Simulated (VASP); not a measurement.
# Ge2Bi2O at 2 levels of theory: results, times and hardware

The system is a crystal of composition Ge2Bi2O. A run at the r²SCAN level (5 atoms, 6×6×10 k mesh) finished in 34 min in VASP, with 1 MPI rank on an AMD EPYC (Zen 5).

Cell: 5 atoms, space group Cmmm, edges of 7.407, 7.407 and 3.271 Å, angles of 90°, 90° and 134.3°, 25.69 Å³ per atom. Single points with forces and stress, run with VASP 6.6.1. Settings: a 6×6×10 k mesh; no spin polarisation. Each one ran with 1 MPI rank on an AMD EPYC (Zen 5).
- PBE (plane waves to 600 eV with PAW (Bi_d, Ge_d, O); also fields on a grid): 7.6 min; no gap, pressure −0.1 GPa, largest force 0.014 eV/Å
- r²SCAN (plane waves to 660 eV with PAW (Bi_d, Ge_d, O)): 34 min; no gap, pressure −1.8 GPa, largest force 0.499 eV/Å

No ratio is drawn from the two times, since the runs differ in settings. The time of r²SCAN includes a first step with PBE, which took 7.4 min.

Each step of the r²SCAN run was launched with `mpirun -np 1 vasp_std > vasp.out`.

Times are wall-clock times, each measured once on a shared host, where other jobs can slow it. Results belong to these settings; their convergence is not shown here.
